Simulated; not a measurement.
# AlB2H6 at 4 levels of theory: results, times and hardware

AlB2H6 has 9 atoms, and is taken here with a charge of −1 and with spin multiplicity 1. A run at the CCSD(T)/def2-SVPD level (112 basis functions) finished in 3.9 s, on 2 threads of an Intel Xeon 6975P-C (Granite Rapids).

Neighbour distances: Al–B 2.14 Å, B–B 1.60 Å, Al–H 1.62 to 1.64 Å, B–H 1.22 to 1.27 Å. Single points, computed with an electronic-structure code. Hardware for each run: 2 threads of an Intel Xeon 6975P-C (Granite Rapids).
- PBE0 (def2-TZVPD, 171 functions; also forces): 2.3 s; energy −295.57107 hartree, HOMO–LUMO gap 4.21 eV
- MP2 (def2-TZVPPD, 224 functions; 7 frozen orbitals): 2.8 s; energy −295.12061 hartree, correlation energy −0.35788 hartree
- CCSD(T) (def2-SVPD, 112 functions; 7 frozen orbitals): 3.9 s; energy −294.99518 hartree, correlation energy −0.37046 hartree

No ratio to PBE0/def2-TZVPD is drawn for MP2/def2-TZVPPD or CCSD(T)/def2-SVPD, since the runs differ in settings.

Another geometry was used too. Neighbour distances: Al–B 2.15 Å, B–B 1.62 Å, Al–H 1.64 Å, B–H 1.22 Å. Single point, computed with an electronic-structure code. Settings: def2-SVPD (112 functions); no search from other starts. r²SCAN-D4 took 1.0 s on 2 threads of an Intel Xeon 6975P-C (Granite Rapids). Result: energy −295.54118 hartree, HOMO–LUMO gap 2.26 eV.

The CCSD(T)/def2-SVPD run was launched with `dft run input.yaml --threads 2 --pin off --max-ram 4350MiB --events-out events.jsonl --progress --plain --runs-dir runs`.

Times are wall-clock times, each measured once on a shared host, where other jobs can slow it. The times of the program are those of a development build of December 2026. Unless noted, its times include a search for a lower state from other starts. Results belong to these settings; their convergence is not shown here.
